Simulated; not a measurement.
# What r²SCANh and PBE-QIDH cost for CH4GeOS

CH4GeOS has 8 atoms, and is taken here with a charge of +1 and with spin multiplicity 2. A run at the PBE-QIDH/cc-pVDZ level (93 basis functions) finished in 40 s, on 4 threads of an Arm Neoverse V2.

Neighbour distances include: Ge–S 2.25 Å, Ge–O 1.79 Å, C–S 1.81 Å, O–H 0.96 Å. Single point, computed with an electronic-structure code. Settings: cc-pVDZ (93 functions); unrestricted. r²SCANh-D4 took 25 s on 4 threads of an Arm Neoverse V2. Result: energy −2590.49848 hartree.

Another geometry was used too. Neighbour distances include: Ge–S 2.23 Å, Ge–O 1.83 Å, C–S 1.79 Å, O–H 0.98 Å. The geometry need not be a minimum. Single point with forces, computed with an electronic-structure code. Settings: cc-pVDZ (93 functions); unrestricted. PBE-QIDH (16 frozen orbitals) took 40 s on 4 threads of an Arm Neoverse V2. Result: energy −2589.54758 hartree.

The PBE-QIDH run was launched with `dft run in.yaml --threads 4 --pin off --events-out ev --progress --plain --max-ram 10444MiB`.

Times are wall-clock times, each measured once on a host shared with other jobs, which makes it rough. The program was a development build of December 2026, and later builds may differ in speed. Unless noted, its times include a search for a lower state from other starts. Results belong to these settings; their convergence is not shown here.
